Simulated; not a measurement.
Timings for C6H5F3Sn: LDA, CCSD(T) and more

C6H5F3Sn (SMILES [F][Sn]([F])([F])[c]1ccccc1) has 15 atoms, and is taken here as neutral and with spin multiplicity 1. A run at the CCSD(T)/def2-TZVPP level (399 basis functions) needed 33 s, on one NVIDIA H100 GPU and 5 threads of an AMD EPYC 7R13 (Zen 3). Every run below took under a minute.

Neighbour distances: Sn–F 1.90 Å, Sn–C 2.09 Å, C–C 1.39 Å, C–H 1.08 Å. Single points, computed with an electronic-structure code. Settings: core potential. Hardware for each run: one NVIDIA H100 GPU and 5 threads of an AMD EPYC 7R13 (Zen 3).

Method     Basis                       Energy (hartree)  Correlation energy (hartree)  HOMO–LUMO gap (eV)  Dipole (D)  Wall time  Notes
LDA        def2-TZVPP (399 functions)  −741.43621        –                             4.45                –           7.0 s
revPBE-D4  def2-TZVPP (399 functions)  −745.72599        –                             4.64                –           9.0 s
B97M-V     def2-TZVPP (399 functions)  −745.71364        –                             4.90                –           14 s
r²SCAN-D4  def2-TZVPP (399 functions)  −745.63313        –                             5.03                5.89        12 s       also forces
HSE06-D4   def2-TZVPP (399 functions)  −745.22698        –                             5.80                –           10 s
PBE0-D4    def2-TZVPP (399 functions)  −745.25433        –                             6.57                –           13 s
ωB97X-V    def2-TZVPP (399 functions)  −745.61590        –                             10.90               –           15 s
PBE-QIDH   def2-TZVPP (399 functions)  −744.97247        –                             –                   –           13 s       13 frozen orbitals
MP2        def2-QZVPP (745 functions)  −744.48668        −2.35198                      –                   –           19 s       13 frozen orbitals
RPA@PBE    def2-TZVPP (399 functions)  −745.00342        −3.01863                      –                   –           14 s       13 frozen orbitals
CCSD(T)    def2-TZVPP (399 functions)  −744.20048        −2.09379                      –                   –           33 s       13 frozen orbitals

No ratio to LDA/def2-TZVPP is drawn for the higher levels, because of different settings or a GPU on a shared host. A busy host probably lengthened several of these runs.

The CCSD(T)/def2-TZVPP run was launched with:
    dft run in.yaml --threads 5 --pin off --events-out ev --progress --plain --max-ram 66560MiB --backend cuda --devices 0, --max-vram 37GiB

Times are wall-clock times, each measured once on a host shared with other jobs, which makes it rough. Other jobs may have used the GPU too. The program was a development build of December 2026, and later builds may differ in speed. Unless noted, its times include a search for a lower state from other starts. Results belong to these settings; their convergence is not shown here.
